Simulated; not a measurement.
# How long does CCSD(T) take for C3H11NSi?

C3H11NSi (SMILES CCN(C)[SiH3]) has 16 atoms, and is taken here as neutral and with spin multiplicity 1. A run at the CCSD(T)/def2-TZVPP level (320 basis functions) needed 20 min, on 4 threads of an Arm Neoverse V1.

Neighbour distances include: Si–N 1.72 Å, C–N 1.44 to 1.45 Å, C–C 1.52 Å, Si–H 1.49 to 1.50 Å. Single points, computed with an electronic-structure code. Each one ran with 4 threads of an Arm Neoverse V1.

| Method | Basis | Energy (hartree) | Correlation energy (hartree) | HOMO–LUMO gap (eV) | Dipole (D) | Wall time | Notes |
| --- | --- | --- | --- | --- | --- | --- | --- |
| LDA | def2-TZVPP (320 functions) | −462.48504 | – | 4.68 | – | 3.5 s |  |
| revPBE-D4 | def2-TZVPP (320 functions) | −465.17870 | – | 4.95 | – | 4.1 s |  |
| B97M-V | def2-TZVPP (320 functions) | −465.18124 | – | 5.41 | – | 15 s |  |
| r²SCAN-D4 | def2-TZVPP (320 functions) | −465.12705 | – | 5.54 | 1.16 | 8.0 s | also forces |
| HSE06-D4 | def2-TZVPP (320 functions) | −464.91445 | – | 6.22 | – | 6.5 s |  |
| PBE0-D4 | def2-TZVPP (320 functions) | −464.93287 | – | 6.99 | – | 6.0 s |  |
| r²SCANh-D4 | def2-TZVPP (320 functions) | −465.11980 | – | 6.30 | – | 9.5 s |  |
| B2PLYP | def2-TZVPP (320 functions) | −464.97679 | – | – | – | 11 s | 9 frozen orbitals |
| MP2 | def2-QZVPP (628 functions) | −464.42087 | −0.93079 | – | – | 60 s | 9 frozen orbitals |
| RPA@PBE | def2-TZVPP (320 functions) | −464.92048 | −1.50599 | – | – | 9.5 s | 9 frozen orbitals |
| CCSD(T) | def2-TZVPP (320 functions) | −464.44327 | −0.97110 | – | – | 20 min | 9 frozen orbitals |

On like hardware and at like settings, B2PLYP/def2-TZVPP took about 3.0 times as long as LDA/def2-TZVPP, RPA@PBE/def2-TZVPP about 2.7 times and CCSD(T)/def2-TZVPP about 340 times. No ratio to LDA/def2-TZVPP is drawn for r²SCAN-D4/def2-TZVPP or MP2/def2-QZVPP, since the runs differ in settings.

The CCSD(T)/def2-TZVPP run was launched with `dft run in.yaml --threads 4 --pin off --events-out ev --progress --plain --max-ram 11315MiB`.

Times are wall-clock times, each measured once on a shared host, where other jobs can slow it. The times of the program are those of a development build of December 2026. Unless noted, its times include a search for a lower state from other starts. The results hold for the settings shown, and need not be converged.
